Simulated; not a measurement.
# What PBE and r²SCAN cost for MgF2

The system is a periodic cell of composition MgF2. A run at the r²SCAN level (6 atoms, 8×8×4 k mesh) needed 16 s, on 1 thread of an Arm Neoverse V1, building on an earlier run. Every run below took under a minute.

Cell: 6 atoms, edges of 3.105, 3.105 and 8.719 Å, angles of 100.1°, 100.1° and 60°, 11.88 Å³ per atom. Single points with analysis of states, run with an electronic-structure code. Settings: an 8×8×4 k mesh; no spin polarisation; started from an earlier run. Hardware for each run: 1 thread of an Arm Neoverse V1.
- PBE-D3(BJ) (plane waves to 420 eV with PAW): 8.8 s; gap 6.76 eV
- r²SCAN (plane waves to 500 eV with PAW): 16 s; gap 7.63 eV

No cost ratio is given, since the runs differ in settings.

Starting cell: 6 atoms, space group P6_3/mmc, edges of 2.952, 2.952 and 10.188 Å, angles of 90°, 90° and 120°, 12.82 Å³ per atom. Relaxation of cell and atoms, run with an electronic-structure code. Further output: fields on a grid. Settings: plane waves to 500 eV with PAW; a 12×12×2 k mesh; no spin polarisation. r²SCAN+rVV10 took 57 s on 2 threads of an Arm Neoverse V2. Result: relaxed volume 11.50 Å³/atom, gap 6.19 eV.

The r²SCAN run was launched with `dft run input.yaml --threads 1 --pin off --max-ram 2048MiB --backend cpu --events-out ev --progress --plain --runs-dir out`.

Each time is the wall time of a single run on a shared host, where other jobs can slow it. The times of the program are those of a development build of December 2026. Gaps are read on the k mesh, which can miss the band edges. The results hold for the settings shown, and need not be converged.
